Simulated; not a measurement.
BNH4O: results and run times by method

BNH4O (SMILES BNO) has 7 atoms, and is taken here as neutral and with spin multiplicity 1. A run at the r²SCAN-D4/def2-SVP level (62 basis functions) took 1.4 s, on 2 threads of an Arm Neoverse N1.

Neighbour distances include: N–O 1.41 Å, B–N 1.36 Å, O–H 0.97 Å, N–H 1.01 Å. Single points, computed with an electronic-structure code. Each one ran with 2 threads of an Arm Neoverse N1.

Method     Basis                    Energy (hartree)  Wall time  Notes
r²SCAN-D4  def2-SVP (62 functions)  −156.98160        1.4 s      no search from other starts
HF         STO-3G (19 functions)    −154.26127        0.12 s

No cost ratio is given, since the runs differ in settings.

The r²SCAN-D4/def2-SVP run was launched with:
    dft run input.yaml --threads 2 --pin off --max-ram 4350MiB --events-out events.jsonl --progress --plain --runs-dir runs

Times are wall-clock times, each measured once on a host shared with other jobs, which makes it rough. The program was a development build of December 2026, and later builds may differ in speed. Unless noted, its times include a search for a lower state from other starts. The results hold for the settings shown, and need not be converged.
